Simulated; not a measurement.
# The cost of calculations on C5H8B2O

C5H8B2O (SMILES BC1=CC=CB1OC) has 16 atoms, and is taken here as neutral and with spin multiplicity 1. A run at the CCSD(T)/def2-SVP level (152 basis functions) needed 96 s, on 2 threads of an Intel Xeon at 2.5 GHz (Skylake/Cascade Lake). Every run below took under five minutes.

Neighbour distances include: C–O 1.40 Å, B–O 1.34 Å, C–C 1.34 to 1.50 Å, B–C 1.52 to 1.62 Å. Single points, computed with an electronic-structure code. Each one ran with 2 threads of an Intel Xeon at 2.5 GHz (Skylake/Cascade Lake).
- MP2 (def2-TZVPP, 360 functions; 8 frozen orbitals): 45 s; energy −319.54931 hartree, correlation energy −1.22069 hartree
- CCSD(T) (def2-SVP, 152 functions; 8 frozen orbitals): 96 s; energy −319.08024 hartree, correlation energy −1.10635 hartree

No ratio is drawn from the two times, since the runs differ in settings.

Another geometry was used too. Neighbour distances include: C–O 1.40 Å, B–O 1.32 Å, C–C 1.34 to 1.47 Å, B–C 1.52 to 1.64 Å. Single point, run with an electronic-structure code. Settings: def2-SVP (152 functions); no search from other starts. r²SCAN-D4 took 5.4 s on 2 threads of an Intel Xeon at 2.5 GHz (Skylake/Cascade Lake). Result: energy −319.81059 hartree, HOMO–LUMO gap 2.43 eV.

The CCSD(T)/def2-SVP run was launched with `dft run input.yaml --threads 2 --pin off --max-ram 5220MiB --events-out events.jsonl --progress --plain --runs-dir runs`.

Times are wall-clock times, each measured once on a host shared with other jobs, which makes it rough. The program was a development build of December 2026, and later builds may differ in speed. Unless noted, its times include a search for a lower state from other starts. The results hold for the settings shown, and need not be converged.
